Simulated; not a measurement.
CH2AgSn: results and run times by method

CH2AgSn has 5 atoms, and is taken here with a charge of +1 and with spin multiplicity 1. A run at the CCSD(T)/def2-TZVPP level (165 basis functions) needed 38 s, on 2 threads of an Arm Neoverse V1. Every run below took under a minute.

Neighbour distances: Ag–Sn 3.10 Å, Sn–C 2.10 Å, Ag–C 2.19 Å, C–H 1.10 Å. Single points, run with an electronic-structure code. Settings: core potential. Hardware for each run: 2 threads of an Arm Neoverse V1.

Method   Basis                       Energy (hartree)  Correlation energy (hartree)  HOMO–LUMO gap (eV)  Wall time  Notes
PBE0     def2-TZVPD (151 functions)  −400.30641        –                             4.10                4.2 s      also forces
CCSD(T)  def2-TZVPP (165 functions)  −399.41621        −1.14018                      –                   38 s       5 frozen orbitals

No ratio is drawn from the two times, since the runs differ in settings.

The CCSD(T)/def2-TZVPP run was launched with:
    dft run input.yaml --threads 2 --pin off --max-ram 4350MiB --events-out events.jsonl --progress --plain --runs-dir runs

Each time is the wall time of a single run on a shared host, where other jobs can slow it. The program was a development build of December 2026, and later builds may differ in speed. Unless noted, its times include a search for a lower state from other starts. The results hold for the settings shown, and need not be converged.
